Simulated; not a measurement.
# What HF and r²SCAN cost for C6H6FNS

C6H6FNS (SMILES C=C(S)C(F)C=CC#N) has 15 atoms, and is taken here as neutral and with spin multiplicity 1. A run at the r²SCAN-D4/def2-SVP level (160 basis functions) finished in 9.6 s, on 2 threads of an AMD EPYC (Zen 3). Every run below took under ten seconds.

Neighbour distances include: C–S 1.77 Å, C–F 1.37 Å, C–N 1.15 Å, C–C 1.32 to 1.51 Å. Single points, computed with an electronic-structure code. Each one ran with 2 threads of an AMD EPYC (Zen 3).
- r²SCAN-D4 (def2-SVP, 160 functions; no search from other starts): 9.6 s; energy −784.31238 hartree, HOMO–LUMO gap 3.72 eV
- HF (STO-3G, 55 functions): 1.7 s; energy −772.77128 hartree

No ratio is drawn from the two times, since the runs differ in settings.

The r²SCAN-D4/def2-SVP run was launched with `dft run input.yaml --threads 2 --pin off --max-ram 5220MiB --events-out events.jsonl --progress --plain --runs-dir runs`.

Times are wall-clock times, each measured once on a shared host, where other jobs can slow it. The times of the program are those of a development build of December 2026. Unless noted, its times include a search for a lower state from other starts. Results belong to these settings; their convergence is not shown here.
